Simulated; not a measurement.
What PBE and r²SCAN cost for ScRu3

The system is a crystal of composition ScRu3. A relaxation of cell and atoms at the r²SCAN level (4 atoms, 4×4×4 k mesh) took 7.9 s, on 1 thread of a virtual AMD Turin (Zen 5). Every run below took under a minute.

Starting cell: 4 atoms, space group Pm-3m, edges of 3.938 Å, angles of 90°, 15.27 Å³ per atom. Relaxations of cell and atoms, run with an electronic-structure code. Settings: no spin polarisation.

Method  Basis        k mesh    Relaxed volume (Å³/atom)  Gap (eV)  Wall time  Hardware
PBE     PAW, 420 eV  12×12×12  15.13                     none      36 s       1 thread, Intel Xeon 6975P-C (Granite Rapids)
PBEsol  PAW, 420 eV  7×7×7     14.58                     none      5.9 s      2 threads, Arm Neoverse V2
r²SCAN  PAW, 500 eV  4×4×4     14.90                     none      7.9 s      1 thread, virtual AMD Turin (Zen 5)

No ratio to PBE is drawn for r²SCAN, since the runs differ in hardware and settings.

The r²SCAN run was launched with:
    dft run input.yaml --threads 1 --pin off --max-ram 3072MiB --backend cpu --events-out ev --progress --plain --runs-dir out

Times are wall-clock times, each measured once on a host shared with other jobs, which makes it rough. The times of the program are those of a development build of December 2026. Results belong to these settings; their convergence is not shown here.
